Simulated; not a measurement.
# BSiH4SOCl at 2 levels of theory: results, times and hardware

BSiH4SOCl has 9 atoms, and is taken here with a charge of +1 and with spin multiplicity 2. A run at the PBE-QIDH/def2-TZVPD level (248 basis functions) finished in 20 s, on 4 threads of an Arm Neoverse V1. Every run below took under a minute.

Neighbour distances include: Si–O 1.66 Å, B–Cl 1.77 Å, B–S 1.81 Å, B–O 1.34 Å. Single points, run with an electronic-structure code. Settings: unrestricted. Hardware for each run: 4 threads of an Arm Neoverse V1.

| Method | Basis | Energy (hartree) | Wall time | Notes |
| --- | --- | --- | --- | --- |
| r²SCAN50-D3(BJ) | def2-mTZVP (121 functions) | −1250.01344 | 7.5 s | also forces |
| PBE-QIDH | def2-TZVPD (248 functions) | −1249.42149 | 20 s | 17 frozen orbitals |

No ratio is drawn from the two times, since the runs differ in settings.

The PBE-QIDH/def2-TZVPD run was launched with `dft run in.yaml --threads 4 --pin off --events-out ev --progress --plain --max-ram 10444MiB`.

Each time is the wall time of a single run on a shared host, where other jobs can slow it. The times of the program are those of a development build of December 2026. Unless noted, its times include a search for a lower state from other starts. The results hold for the settings shown, and need not be converged.
